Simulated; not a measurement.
What PBE and RPA@PBE cost for La3

La3 has 3 atoms, and is taken here with a charge of +1 and with spin multiplicity 3, which need not be its ground state. A run at the RPA@PBE/def2-TZVP level (120 basis functions) finished in 15 s, on 2 threads of an Arm Neoverse V1, building on an earlier run. Every run below took under five minutes.

Neighbour distances: La–La 3.31 Å. Single points, computed with an electronic-structure code. Settings: def2-TZVP (120 functions); unrestricted; no search from other starts; core potential; started from an earlier run. Hardware for each run: 2 threads of an Arm Neoverse V1.

Method        Energy (hartree)  Correlation energy (hartree)  Wall time  Notes
BLYP-D4       −94.34631         –                             44 s
PBE-D4        −94.49451         –                             22 s
r²SCAN-D4     −94.47582         –                             25 s
B3LYP-D4      −94.44975         –                             27 s
CAM-B3LYP-D4  −94.26114         –                             30 s
ωB97M-V       −94.11546         –                             2.8 min
RPA@PBE       −94.04034         −0.93016                      15 s       no frozen orbitals

No ratio to PBE-D4 is drawn for the higher levels, because of a start from an earlier run. ⟨S²⟩ of the unrestricted determinant reaches 3.67, against 2.00 for a pure spin state.

The RPA@PBE run was launched with:
    dft run in.yaml --threads 2 --pin off --events-out ev --progress --plain --max-ram 4352MiB

Times are wall-clock times, each measured once on a shared host, where other jobs can slow it. The times of the program are those of a development build of December 2026. The results hold for the settings shown, and need not be converged.
